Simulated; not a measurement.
# The cost of calculations on AlPNH

AlPNH has 4 atoms, and is taken here with a charge of +1 and with spin multiplicity 2. A run at the CCSDT(Q)/cc-pVTZ level (112 basis functions) needed 2.1 min, on one NVIDIA H100 GPU and 2 threads of an AMD EPYC 7R13 (Zen 3).

Neighbour distances: P–N 1.69 Å, Al–N 1.84 Å, N–H 1.02 Å. Single points, computed with an electronic-structure code.

| Method | Basis | Energy (hartree) | Correlation energy (hartree) | Wall time | Hardware | Notes |
| --- | --- | --- | --- | --- | --- | --- |
| PBE | cc-pVTZ (112 functions) | −638.51315 | – | 20 s | 1 × NVIDIA H100 + 2 threads, AMD EPYC 7R13 (Zen 3) | unrestricted |
| revPBE | cc-pVTZ (112 functions) | −638.73808 | – | 13 s | 1 × NVIDIA H100 + 2 threads, AMD EPYC 7R13 (Zen 3) | unrestricted |
| r²SCAN | cc-pVTZ (112 functions) | −638.77772 | – | 28 s | 1 × NVIDIA H100 + 2 threads, AMD EPYC 7R13 (Zen 3) | unrestricted |
| HF | cc-pVTZ (112 functions) | −637.46695 | – | 16 s | 1 thread, AMD EPYC 7R13 (Zen 3) | unrestricted |
| B3LYP | cc-pVTZ (112 functions) | −638.90935 | – | 17 s | 1 × NVIDIA H100 + 2 threads, AMD EPYC 7R13 (Zen 3) | unrestricted |
| PBE0 | cc-pVTZ (112 functions) | −638.55778 | – | 8.5 s | 1 × NVIDIA H100 + 2 threads, AMD EPYC 7R13 (Zen 3) | unrestricted |
| ωB97M-V | cc-pVTZ (112 functions) | −638.82498 | – | 8.0 s | 1 × NVIDIA H100 + 2 threads, AMD EPYC 7R13 (Zen 3) | unrestricted |
| B2PLYP | cc-pVTZ (112 functions) | −638.59596 | – | 12 s | 1 × NVIDIA H100 + 2 threads, AMD EPYC 7R13 (Zen 3) | 11 frozen orbitals; unrestricted |
| MP2 | 6-31G (37 functions) | −637.52620 | −0.19782 | 3.0 s | 1 thread, Arm Neoverse V1 | no frozen orbitals; restricted open-shell |
| RPA@PBE | cc-pVTZ (112 functions) | −638.06228 | −0.63660 | 13 s | 1 × NVIDIA H100 + 2 threads, AMD EPYC 7R13 (Zen 3) | 11 frozen orbitals; unrestricted |
| CCSD(T) | cc-pVTZ (112 functions) | −637.87415 | −0.40718 | 27 s | 1 × NVIDIA H100 + 2 threads, AMD EPYC 7R13 (Zen 3) | 11 frozen orbitals; unrestricted |
| CCSDT(Q) | cc-pVTZ (112 functions) | −637.87757 | −0.41060 | 2.1 min | 1 × NVIDIA H100 + 2 threads, AMD EPYC 7R13 (Zen 3) | 11 frozen orbitals; unrestricted |

No ratio to PBE/cc-pVTZ is drawn for the higher levels, because of different hardware or settings or searches for a lower state. ⟨S²⟩ of the unrestricted determinant reaches 1.06, against 0.75 for a pure spin state. CCSDT(Q)/cc-pVTZ lies 3.42 millihartree below CCSD(T)/cc-pVTZ. The T1 diagnostic reaches 0.060, so coupled cluster is less dependable here than usual.

The CCSDT(Q)/cc-pVTZ run was launched with `dft run in.yaml --threads 2 --pin off --events-out ev --progress --plain --max-ram 24576MiB --backend cuda --devices 0, --max-vram 18GiB`.

Times are wall-clock times, each measured once on a shared host, where other jobs can slow it. Other jobs may have used the GPU too. The program was a development build of December 2026, and later builds may differ in speed. Unless noted, its times include a search for a lower state from other starts. The results hold for the settings shown, and need not be converged.
